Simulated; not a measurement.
# C3H7N at 11 levels of theory: results, times and hardware

C3H7N (SMILES C#C.CN) has 11 atoms, and is taken here as neutral and with spin multiplicity 1. A run at the CCSD(T)/def2-SVPD level (136 basis functions) needed 42 s, on 1 thread of an Intel Xeon at 2.7 GHz.

Neighbour distances: C–N 1.45 Å, C–C 1.19 Å, N–H 1.01 Å, C–H 1.05 to 1.10 Å. No bond of normal length joins CH5N and C2H2, which come within 2.75 Å. Single points, computed with an electronic-structure code. Hardware for each run: 1 thread of an Intel Xeon at 2.7 GHz.

| Method | Basis | Energy (hartree) | Correlation energy (hartree) | Wall time | Notes |
| --- | --- | --- | --- | --- | --- |
| PBE | 6-31G* (74 functions) | −172.93019 | – | 1.9 s |  |
| RPBE | 6-31G* (74 functions) | −173.18081 | – | 2.1 s |  |
| B97M-V | 6-31G* (74 functions) | −173.15502 | – | 7.5 s |  |
| HF | 6-31G* (74 functions) | −172.02657 | – | 0.79 s |  |
| B3LYP | 6-31G* (74 functions) | −173.17793 | – | 2.4 s |  |
| LC-ωPBE | 6-31G* (74 functions) | −173.05537 | – | 1.9 s |  |
| r²SCAN50-D4 | 6-31G* (74 functions) | −173.02262 | – | 3.6 s |  |
| B2PLYP | 6-31G* (74 functions) | −172.96458 | – | 3.6 s | 4 frozen orbitals |
| MP2 | 6-31G* (74 functions) | −172.57225 | −0.54568 | 1.5 s | 4 frozen orbitals |
| RPA@PBE | 6-31G* (74 functions) | −172.87897 | −0.87730 | 3.6 s | 4 frozen orbitals |
| CCSD(T) | 6-31G* (74 functions) | −172.63342 | −0.60685 | 6.3 s | 4 frozen orbitals |
| CCSD(T) | def2-SVPD (136 functions) | −172.59510 | −0.67790 | 42 s | 4 frozen orbitals |

With matching settings and hardware, B2PLYP/6-31G* took about 1.9 times as long as PBE/6-31G*, MP2/6-31G* about 0.75 times and RPA@PBE/6-31G* about 1.8 times. A ratio under one can come from fewer iterations or a quieter host. No ratio to PBE/6-31G* is drawn for CCSD(T)/6-31G* or CCSD(T)/def2-SVPD, since the runs differ in settings. MP2/6-31G* gives 90 % of the correlation energy of CCSD(T)/6-31G*.

The CCSD(T)/def2-SVPD run was launched with `dft run run.yaml --threads 1 --pin off --max-ram 2610MiB --events-out events.jsonl --progress --plain --runs-dir runs`.

Each time is the wall time of a single run on a shared host, where other jobs can slow it. The times of the program are those of a development build of December 2026. Unless noted, its times include a search for a lower state from other starts. The results hold for the settings shown, and need not be converged.
